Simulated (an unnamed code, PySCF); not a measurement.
# The cost of calculations on C7H7NO

C7H7NO (SMILES N=CC=Cc1ccco1) has 16 atoms, and is taken here as neutral and with spin multiplicity 1.

Neighbour distances include: C–O 1.34 to 1.36 Å, C–N 1.27 Å, C–C 1.34 to 1.44 Å, N–H 1.02 Å. Single points, run with the unnamed code. Each one ran with 4 threads of an Arm Neoverse V1.
- r²SCAN-D4 (def2-SVP, 161 functions; no search from other starts): 2.3 s; energy −400.35216 hartree
- HF (STO-3G, 52 functions): 0.24 s; energy −393.38251 hartree

No cost ratio is given, since the runs differ in settings.

Another geometry was used too. Neighbour distances include: C–O 1.34 to 1.35 Å, C–N 1.26 Å, C–C 1.35 to 1.45 Å, N–H 1.02 Å. TDDFT calculation with polarisability and fields on a grid, computed with PySCF 2.14.0 (with in-house routines). Settings: def2-SVPD (239 functions); density fitting; X3LYP (3 singlets). Result: lowest singlet excitation 3.97 eV, HOMO–LUMO gap 4.28 eV.

The r²SCAN-D4/def2-SVP run was launched with `dft run input.yaml --threads 4 --pin off --max-ram 7830MiB --events-out events.jsonl --progress --plain --runs-dir runs`.

Each time is the wall time of a single run on a host shared with other jobs, which makes it rough. The unnamed code was a development build of December 2026, and later builds may differ in speed. Unless noted, its times include a search for a lower state from other starts. Results belong to these settings; their convergence is not shown here.
